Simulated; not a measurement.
# How long does CCSD(T) take for CLiMgN?

CLiMgN has 4 atoms, and is taken here as neutral and with spin multiplicity 1. A run at the CCSD(T)/def2-TZVPP level (113 basis functions) took 23 s, on 1 thread of an Intel Xeon at 2.5 GHz (Skylake/Cascade Lake). Every run below took under a minute.

Neighbour distances include: Mg–N 2.26 Å, Li–Mg 2.79 Å, C–N 1.17 Å, Li–N 2.19 Å. Single points, run with an electronic-structure code. Each one ran with 1 thread of an Intel Xeon at 2.5 GHz (Skylake/Cascade Lake).
- PBE0 (def2-TZVPD, 126 functions; also forces): 6.6 s; energy −300.25212 hartree, HOMO–LUMO gap 3.14 eV, dipole 2.73 D
- CCSD(T) (def2-TZVPP, 113 functions; 3 frozen orbitals): 23 s; energy −300.03296 hartree, correlation energy −0.60751 hartree

No ratio is drawn from the two times, since the runs differ in settings.

The CCSD(T)/def2-TZVPP run was launched with `dft run input.yaml --threads 1 --pin off --max-ram 2610MiB --events-out events.jsonl --progress --plain --runs-dir runs`.

Times are wall-clock times, each measured once on a shared host, where other jobs can slow it. The program was a development build of December 2026, and later builds may differ in speed. Unless noted, its times include a search for a lower state from other starts. The results hold for the settings shown, and need not be converged.
